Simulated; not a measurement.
What PBE and HSE06 cost for CaMg3F8

The system is a crystal of composition CaMg3F8. A run at the HSE06 level (12 atoms, 4×4×4 k mesh) needed 49 s, on one NVIDIA H100 GPU and 2 threads of an AMD EPYC 7R13 (Zen 3).

Cell: 12 atoms, space group Cmmm, edges of 6.201, 6.201 and 3.588 Å, angles of 90°, 90° and 110°, 10.80 Å³ per atom. Single points with forces, stress and bands on a path, computed with an electronic-structure code. Settings: no spin polarisation. Each one ran with one NVIDIA H100 GPU and 2 threads of an AMD EPYC 7R13 (Zen 3).

Method  Basis        k mesh  Gap (eV)  Pressure (GPa)  Largest force (eV/Å)  Wall time
PBE     PAW, 420 eV  4×4×8   6.40      4.6             0.034                 12 s
r²SCAN  PAW, 500 eV  4×4×8   7.19      0.0             0.000                 9.8 s
HSE06   PAW, 420 eV  4×4×4   8.56      1.0             0.006                 49 s
PBE0    PAW, 420 eV  4×4×4   9.32      0.9             0.006                 40 s

No ratio to PBE is drawn for r²SCAN, HSE06 or PBE0, since the runs differ in settings.

Starting cell: 12 atoms, space group Cmmm, edges of 6.289, 6.289 and 3.643 Å, angles of 90°, 90° and 110°, 11.28 Å³ per atom. Relaxations of cell and atoms, computed with an electronic-structure code. Settings: a 4×4×6 k mesh; no spin polarisation. Each run used one NVIDIA H100 GPU and 2 threads of an AMD EPYC 7R13 (Zen 3).

Method  Basis        Relaxed volume (Å³/atom)  Gap (eV)  Wall time  Notes
PBEsol  PAW, 420 eV  10.84                     6.21      49 s
r²SCAN  PAW, 500 eV  10.80                     7.19      48 s       also fields on a grid

No cost ratio is given, since the runs differ in settings. A busy host probably lengthened the runs of PBEsol and r²SCAN.

Each time is the wall time of a single run on a shared host, where other jobs can slow it. Other jobs may have used the GPU too. The program was a development build of December 2026, and later builds may differ in speed. Gaps are read on the k mesh, which can miss the band edges. Results belong to these settings; their convergence is not shown here.
